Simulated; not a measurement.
# The cost of calculations on C3H9NZn

C3H9NZn (SMILES C[CH](C)[Zn][NH2]) has 14 atoms, and is taken here as neutral and with spin multiplicity 1. A run at the CCSD(T)/def2-TZVPP level (314 basis functions) took 25 min, on 4 threads of an Arm Neoverse V1.

Neighbour distances include: Zn–N 1.82 Å, Zn–C 1.95 Å, C–C 1.53 Å, N–H 1.01 Å. Single points, run with an electronic-structure code. Each run used 4 threads of an Arm Neoverse V1.

| Method | Basis | Energy (hartree) | Correlation energy (hartree) | HOMO–LUMO gap (eV) | Dipole (D) | Wall time | Notes |
| --- | --- | --- | --- | --- | --- | --- | --- |
| LDA | def2-TZVPP (314 functions) | −1949.47060 | – | 4.50 | – | 2.1 s |  |
| BLYP-D4 | def2-TZVPP (314 functions) | −1953.96723 | – | 4.35 | – | 3.6 s |  |
| B97M-V | def2-TZVPP (314 functions) | −1953.58960 | – | 4.75 | – | 16 s |  |
| r²SCAN-D4 | def2-TZVPP (314 functions) | −1953.83516 | – | 5.11 | 0.85 | 8.0 s | also forces |
| HSE06-D4 | def2-TZVPP (314 functions) | −1953.48529 | – | 5.76 | – | 6.0 s |  |
| PBE0-D4 | def2-TZVPP (314 functions) | −1953.49818 | – | 6.52 | – | 5.5 s |  |
| ωB97X-V | def2-TZVPP (314 functions) | −1953.73337 | – | 10.69 | – | 14 s |  |
| PBE-QIDH | def2-TZVPP (314 functions) | −1953.22235 | – | – | – | 11 s | 13 frozen orbitals |
| MP2 | def2-QZVPP (598 functions) | −1952.55684 | −1.35759 | – | – | 45 s | 13 frozen orbitals |
| RPA@PBE | def2-TZVPP (314 functions) | −1952.97249 | −1.90002 | – | – | 10 s | 13 frozen orbitals |
| CCSD(T) | def2-TZVPP (314 functions) | −1952.45959 | −1.31068 | – | – | 25 min | 13 frozen orbitals |

On like hardware and at like settings, PBE-QIDH/def2-TZVPP took about 5.0 times as long as LDA/def2-TZVPP, RPA@PBE/def2-TZVPP about 4.7 times and CCSD(T)/def2-TZVPP about 700 times. No ratio to LDA/def2-TZVPP is drawn for r²SCAN-D4/def2-TZVPP or MP2/def2-QZVPP, since the runs differ in settings.

The CCSD(T)/def2-TZVPP run was launched with `dft run in.yaml --threads 4 --pin off --events-out ev --progress --plain --max-ram 11315MiB`.

Each time is the wall time of a single run on a shared host, where other jobs can slow it. The times of the program are those of a development build of December 2026. Unless noted, its times include a search for a lower state from other starts. The results hold for the settings shown, and need not be converged.
